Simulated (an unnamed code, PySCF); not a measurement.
# The cost of calculations on Li2

Li2 has 2 atoms, and is taken here with a charge of +1 and with spin multiplicity 2. A run at the CCSD(T)/aug-cc-pVQZ level (160 basis functions) took 4.4 min in PySCF, on 1 thread of an Intel Xeon 6975P-C (Granite Rapids).

No bond of normal length joins Li and Li, which come within 3.45 Å. Single points, computed with PySCF 2.14.0. Settings: unrestricted; density fitting. Each run used 1 thread of an Intel Xeon 6975P-C (Granite Rapids).

| Method | Basis | Energy (hartree) | Correlation energy (hartree) | Wall time | Notes |
| --- | --- | --- | --- | --- | --- |
| PBE | def2-TZVPP (38 functions) | −14.76288 | – | 2.8 s |  |
| HF | def2-TZVPP (38 functions) | −14.71283 | – | 1.1 s |  |
| B3LYP | def2-TZVPP (38 functions) | −14.82294 | – | 3.3 s |  |
| PBE0 | def2-TZVPP (38 functions) | −14.77377 | – | 2.7 s |  |
| ωB97M-V | def2-TZVPP (38 functions) | −14.78273 | – | 7.8 s |  |
| B2PLYP | def2-TZVPP (38 functions) | −14.79986 | – | 2.9 s | no frozen orbitals |
| MP2 | aug-cc-pVQZ (160 functions) | −14.74522 | −0.03035 | 21 s | no frozen orbitals |
| CCSD(T) | aug-cc-pVQZ (160 functions) | −14.75019 | −0.03532 | 4.4 min | no frozen orbitals |

At the same numerical settings on the same kind of machine, CCSD(T)/aug-cc-pVQZ took about 13 times as long as MP2/aug-cc-pVQZ. MP2/aug-cc-pVQZ gives 86 % of the correlation energy of CCSD(T)/aug-cc-pVQZ.

Another geometry was used too. No bond of normal length joins Li and Li, which come within 3.42 Å. Single points, computed with the unnamed code. Settings: def2-TZVPP (38 functions); unrestricted. Hardware for each run: 1 thread of an Arm Neoverse N1.

| Method | Energy (hartree) | Correlation energy (hartree) | Notes |
| --- | --- | --- | --- |
| LDA | −14.52943 | – |  |
| ωB97M-V | −14.78294 | – |  |
| B2PLYP | −14.80010 | – | no frozen orbitals |
| CCSD(T) | −14.78267 | −0.06964 | no frozen orbitals |

No ratio to LDA is drawn for ωB97M-V, B2PLYP or CCSD(T), because of different settings or searches for a lower state.

The CCSD(T)/aug-cc-pVQZ run was launched with `python input.py`.

Each time is the wall time of a single run on a host shared with other jobs, which makes it rough. Results belong to these settings; their convergence is not shown here.
